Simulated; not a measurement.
# Timings for MgFe3N: PBE and r²SCAN

The system is a crystal of composition MgFe3N. A run at the r²SCAN level (5 atoms, 10×10×10 k mesh) took 7.8 s, on 1 thread of an Intel Xeon 6975P-C (Granite Rapids). Every run below took under ten seconds.

Cell: 5 atoms, space group Pm-3m, edges of 3.838 Å, angles of 90°, 11.30 Å³ per atom. Single points with forces and stress, computed with an electronic-structure code. Settings: a 10×10×10 k mesh; no spin polarisation. Each one ran with 1 thread of an Intel Xeon 6975P-C (Granite Rapids).

| Method | Basis | Gap (eV) | Pressure (GPa) | Wall time |
| --- | --- | --- | --- | --- |
| PBE | PAW, 420 eV | none | −11.6 | 3.1 s |
| r²SCAN | PAW, 500 eV | none | −17.0 | 7.8 s |

No ratio is drawn from the two times, since the runs differ in settings.

The r²SCAN run was launched with `dft run input.yaml --threads 1 --pin off --max-ram 2560MiB --backend cpu --events-out ev --progress --plain --runs-dir out`.

Each time is the wall time of a single run on a shared host, where other jobs can slow it. The times of the program are those of a development build of December 2026. The results hold for the settings shown, and need not be converged.
